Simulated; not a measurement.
Timings for CH7Si: PBE, MP2 and more

CH7Si has 9 atoms, and is taken here as neutral and with spin multiplicity 2. A run at the MP2/def2-QZVPP level (337 basis functions) finished in 19 s, on 2 threads of an Intel Xeon Platinum 8259CL (Cascade Lake). Every run below took under a minute.

Neighbour distances: Si–H 1.48 Å, C–H 1.08 Å. No bond of normal length joins SiH4 and CH3, which come within 1.45 Å. The geometry need not be a minimum. Single points, run with an electronic-structure code. Settings: cc-pVDZ (67 functions).

Method         Energy (hartree)  Correlation energy (hartree)  Wall time  Hardware                                            Notes
BLYP           −331.63452        –                             1.5 s      1 thread, AMD EPYC 7R13 (Zen 3)                     unrestricted
PBE            −331.45725        –                             1.5 s      1 thread, AMD EPYC 7R13 (Zen 3)                     unrestricted
r²SCAN         −331.62674        –                             2.9 s      1 thread, AMD EPYC 7R13 (Zen 3)                     unrestricted
HF             −330.75479        –                             0.50 s     1 thread, AMD EPYC 7R13 (Zen 3)                     unrestricted
B3LYP          −331.71092        –                             1.8 s      1 thread, AMD EPYC 7R13 (Zen 3)                     unrestricted
HSE06          −331.49249        –                             2.0 s      1 thread, AMD EPYC 7R13 (Zen 3)                     unrestricted
ωB97M-V        −331.60012        –                             7.0 s      1 thread, AMD EPYC 7R13 (Zen 3)                     unrestricted
B2PLYP         −331.48957        –                             2.1 s      1 thread, AMD EPYC 7R13 (Zen 3)                     6 frozen orbitals; unrestricted
RPA@PBE        −331.25041        −0.52070                      1.7 s      1 thread, AMD EPYC 7R13 (Zen 3)                     6 frozen orbitals; unrestricted
MRCISD+Q(9,9)  −331.07496        –                             10 s       1 × NVIDIA H100 + 2 threads, AMD EPYC 7R13 (Zen 3)  frozen core; restricted open-shell
CCSD(T)        −331.07556        −0.32078                      3.0 s      1 thread, AMD EPYC 7R13 (Zen 3)                     6 frozen orbitals; unrestricted
CCSDT(Q)       −331.07705        −0.32227                      9.0 s      1 × NVIDIA H100 + 2 threads, AMD EPYC 7R13 (Zen 3)  6 frozen orbitals; unrestricted

No ratio to PBE is drawn for the higher levels, because of different hardware or settings or searches for a lower state. CCSDT(Q) lies 1.49 millihartree below CCSD(T).

Another geometry was used too. Neighbour distances: Si–H 1.49 Å, C–H 1.08 Å. No bond of normal length joins SiH4 and CH3, which come within 2.96 Å. Single points, run with an electronic-structure code. Settings: unrestricted. Each run used 2 threads of an Intel Xeon Platinum 8259CL (Cascade Lake).

Method  Basis                       Energy (hartree)  Correlation energy (hartree)  Wall time  Notes
PBE-D4  def2-TZVPP (171 functions)  −331.51394        –                             3.9 s
MP2     def2-QZVPP (337 functions)  −331.16984        −0.32243                      19 s       6 frozen orbitals

No cost ratio is given, since the runs differ in settings.

The MP2/def2-QZVPP run was launched with:
    dft run in.yaml --threads 2 --pin off --events-out ev --progress --plain --max-ram 4352MiB

Each time is the wall time of a single run on a shared host, where other jobs can slow it. Other jobs may have used the GPU too. The program was a development build of December 2026, and later builds may differ in speed. Unless noted, its times include a search for a lower state from other starts. Results belong to these settings; their convergence is not shown here.
